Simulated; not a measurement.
C2H5NOSe at 8 levels of theory: results, times and hardware

C2H5NOSe (SMILES NCC(=O)[SeH]) has 10 atoms, and is taken here as neutral and with spin multiplicity 1. A run at the CCSD(T)/def2-TZVPP level (242 basis functions) finished in 4.2 min, on 4 threads of an Arm Neoverse V1. Every run below took under five minutes.

Neighbour distances include: C–Se 1.95 Å, C–O 1.19 Å, C–N 1.43 Å, C–C 1.52 Å. Single points, computed with an electronic-structure code. Each one ran with 4 threads of an Arm Neoverse V1.

Method     Basis                       Energy (hartree)  Correlation energy (hartree)  HOMO–LUMO gap (eV)  Dipole (D)  Wall time  Notes
PBE-D4     def2-TZVPP (242 functions)  −2610.23848       –                             4.01                1.67        2.9 s      also forces
r²SCAN-D4  def2-TZVPP (242 functions)  −2610.71188       –                             4.50                1.79        5.5 s      also forces
B3LYP-D4   def2-TZVPP (242 functions)  −2610.88402       –                             5.98                1.76        5.5 s      also forces
PBE0-D4    def2-TZVPP (242 functions)  −2610.31786       –                             6.46                –           3.5 s
ωB97X-V    def2-TZVPP (242 functions)  −2610.54366       –                             11.13               –           8.5 s
B2PLYP     def2-TZVPP (242 functions)  −2610.29165       –                             –                   –           6.5 s      13 frozen orbitals
MP2        def2-QZVPP (467 functions)  −2609.33887       −1.40365                      –                   –           27 s       13 frozen orbitals
CCSD(T)    def2-TZVPP (242 functions)  −2608.99256       −1.11436                      –                   –           4.2 min    13 frozen orbitals

With matching settings and hardware, r²SCAN-D4/def2-TZVPP took about 1.9 times as long as PBE-D4/def2-TZVPP, and B3LYP-D4/def2-TZVPP about 1.9 times. No ratio to PBE-D4/def2-TZVPP is drawn for the other higher levels, since the runs differ in settings.

The CCSD(T)/def2-TZVPP run was launched with:
    dft run in.yaml --threads 4 --pin off --events-out ev --progress --plain --max-ram 10444MiB

Each time is the wall time of a single run on a host shared with other jobs, which makes it rough. The program was a development build of December 2026, and later builds may differ in speed. Unless noted, its times include a search for a lower state from other starts. The results hold for the settings shown, and need not be converged.
